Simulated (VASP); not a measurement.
# Al5C3N: results and run times by method

The system is a crystal of composition Al5C3N. A run at the r²SCAN level (18 atoms, 10×10×2 k mesh) needed 10 min in VASP, with 1 MPI rank on an Intel Xeon 6975P-C (Granite Rapids).

Cell: 18 atoms, space group P6_3mc, edges of 3.281, 3.281 and 21.670 Å, angles of 90°, 90° and 120°, 11.22 Å³ per atom. Single points with forces and stress, run with VASP 6.6.1. Settings: plane waves to 520 eV with PAW (Al, C, N); no spin polarisation. Hardware for each run: 1 MPI rank on an Intel Xeon 6975P-C (Granite Rapids).

| Method | k mesh | Gap (eV) | Pressure (GPa) | Largest force (eV/Å) | Wall time | Notes |
| --- | --- | --- | --- | --- | --- | --- |
| PBE | 12×12×2 | 0.80 | 4.1 | 0.019 | 3.5 min | also fields on a grid |
| r²SCAN | 10×10×2 | 1.11 | 0.5 | 0.135 | 10 min | also field gradients |

No cost ratio is given, since the runs differ in settings. The time of r²SCAN includes a first step with PBE, which took 1.7 min.

Each step of the r²SCAN run was launched with `mpirun -np 1 vasp_std > vasp.out`.

Times are wall-clock times, each measured once on a shared host, where other jobs can slow it. Gaps are read on the k mesh, which can miss the band edges. Results belong to these settings; their convergence is not shown here.
